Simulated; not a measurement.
C3HFO at 3 levels of theory: results, times and hardware

C3HFO (SMILES C#CC(=O)F) has 6 atoms, and is taken here as neutral and with spin multiplicity 1. A run at the CCSD(T)/def2-TZVP level (161 basis functions) finished in 14 s, on 2 threads of an Intel Xeon 6975P-C (Granite Rapids). Every run below took under a minute.

Neighbour distances: C–F 1.37 Å, C–O 1.20 Å, C–C 1.22 to 1.45 Å, C–H 1.08 Å. Single points, run with an electronic-structure code. Hardware for each run: 2 threads of an Intel Xeon 6975P-C (Granite Rapids).

Method   Basis                       Energy (hartree)  Correlation energy (hartree)  HOMO–LUMO gap (eV)  Dipole (D)  Wall time  Notes
PBE0     def2-TZVPD (200 functions)  −289.71485        –                             6.69                3.28        2.3 s      also forces
CCSD(T)  def2-TZVP (161 functions)   −289.50094        −0.97253                      –                   –           14 s       5 frozen orbitals

No cost ratio is given, since the runs differ in settings.

Another geometry was used too. Neighbour distances: C–F 1.36 Å, C–O 1.18 Å, C–C 1.20 to 1.43 Å, C–H 1.05 Å. Single point, run with an electronic-structure code. Settings: def2-SVP (75 functions); no search from other starts. r²SCAN-D4 took 0.52 s on 2 threads of an Intel Xeon 6975P-C (Granite Rapids). Result: energy −289.54150 hartree.

The CCSD(T)/def2-TZVP run was launched with:
    dft run input.yaml --threads 2 --pin off --max-ram 4350MiB --events-out events.jsonl --progress --plain --runs-dir runs

Each time is the wall time of a single run on a shared host, where other jobs can slow it. The program was a development build of December 2026, and later builds may differ in speed. Unless noted, its times include a search for a lower state from other starts. The results hold for the settings shown, and need not be converged.
